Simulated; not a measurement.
# What PBE and PBE0 cost for C39H23F3O

C39H23F3O has 66 atoms, and is taken here with a charge of −1 and with spin multiplicity 2. A run at the PBE0-D4/def2-SVP level (717 basis functions) needed 15 s, on one NVIDIA H100 GPU and 2 threads of an AMD EPYC 7R13 (Zen 3).

Neighbour distances: C–F 1.32 to 1.35 Å, C–O 1.36 to 1.42 Å, C–C 1.23 to 1.48 Å, C–H 1.10 to 1.11 Å. Single points, run with an electronic-structure code. Settings: def2-SVP (717 functions); unrestricted; no search from other starts; density fitting. Each run used one NVIDIA H100 GPU and 2 threads of an AMD EPYC 7R13 (Zen 3).
- PBE-D4 (started from an earlier run): 8.0 s; energy −1871.13393 hartree
- PBE0-D4: 15 s; energy −1871.21761 hartree

No ratio is drawn from the two times, since the runs differ in settings.

The PBE0-D4 run was launched with `dft run in.yaml --threads 2 --pin off --events-out ev --progress --plain --max-ram 32768MiB --backend cuda --devices 0, --max-vram 18GiB`.

Times are wall-clock times, each measured once on a shared host, where other jobs can slow it. Other jobs may have used the GPU too. The program was a development build of December 2026, and later builds may differ in speed. The results hold for the settings shown, and need not be converged.
